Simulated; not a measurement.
# What PBE and CCSD(T) cost for CH5NOSi

CH5NOSi has 9 atoms, and is taken here as neutral and with spin multiplicity 1. A run at the CCSD(T)/def2-TZVPP level (205 basis functions) finished in 29 s, on 4 threads of an Intel Xeon Platinum 8175M (Skylake). Every run below took under a minute.

Neighbour distances include: Si–C 1.90 Å, C–O 1.29 Å, C–N 1.30 Å, Si–H 1.48 Å. No bond of normal length joins H and CH4NOSi, which come within 1.32 Å. The geometry comes from a search for a transition state. Single points, run with an electronic-structure code. Hardware for each run: 4 threads of an Intel Xeon Platinum 8175M (Skylake).

| Method | Basis | Energy (hartree) | Correlation energy (hartree) | HOMO–LUMO gap (eV) | Wall time | Notes |
| --- | --- | --- | --- | --- | --- | --- |
| LDA | def2-TZVPP (205 functions) | −458.08632 | – | – | 0.90 s |  |
| PBE-D4 | def2-TZVPP (205 functions) | −460.26308 | – | – | 1.3 s |  |
| B97M-V | def2-TZVPP (205 functions) | −460.48493 | – | – | 4.2 s |  |
| r²SCAN-D4 | def2-TZVPP (205 functions) | −460.48198 | – | – | 2.3 s |  |
| HF | STO-3G (29 functions) | −453.36503 | – | – | 0.15 s |  |
| B3LYP-D4 | def2-TZVPP (205 functions) | −460.63106 | – | – | 1.7 s |  |
| PBE0-D4 | def2-TZVPP (205 functions) | −460.28601 | – | 6.94 | 1.7 s |  |
| ωB97M-V | def2-TZVPP (205 functions) | −460.50879 | – | – | 4.4 s |  |
| B2PLYP | def2-TZVPP (205 functions) | −460.34800 | – | – | 3.4 s | 8 frozen orbitals |
| MP2 | def2-QZVPP (391 functions) | −459.83813 | −0.80375 | – | 13 s | 8 frozen orbitals |
| RPA@PBE | def2-TZVPP (205 functions) | −460.17634 | −1.21721 | – | 3.1 s | 8 frozen orbitals |
| CCSD(T) | def2-TZVPP (205 functions) | −459.82567 | −0.80808 | – | 29 s | 8 frozen orbitals |

At the same numerical settings on the same kind of machine, B2PLYP/def2-TZVPP took about 2.6 times as long as PBE-D4/def2-TZVPP, RPA@PBE/def2-TZVPP about 2.4 times and CCSD(T)/def2-TZVPP about 22 times. No ratio to PBE-D4/def2-TZVPP is drawn for MP2/def2-QZVPP, since the runs differ in settings.

The CCSD(T)/def2-TZVPP run was launched with `dft run in.yaml --threads 4 --pin off --events-out ev --progress --plain --max-ram 9574MiB`.

Times are wall-clock times, each measured once on a shared host, where other jobs can slow it. The program was a development build of December 2026, and later builds may differ in speed. Unless noted, its times include a search for a lower state from other starts. Results belong to these settings; their convergence is not shown here.
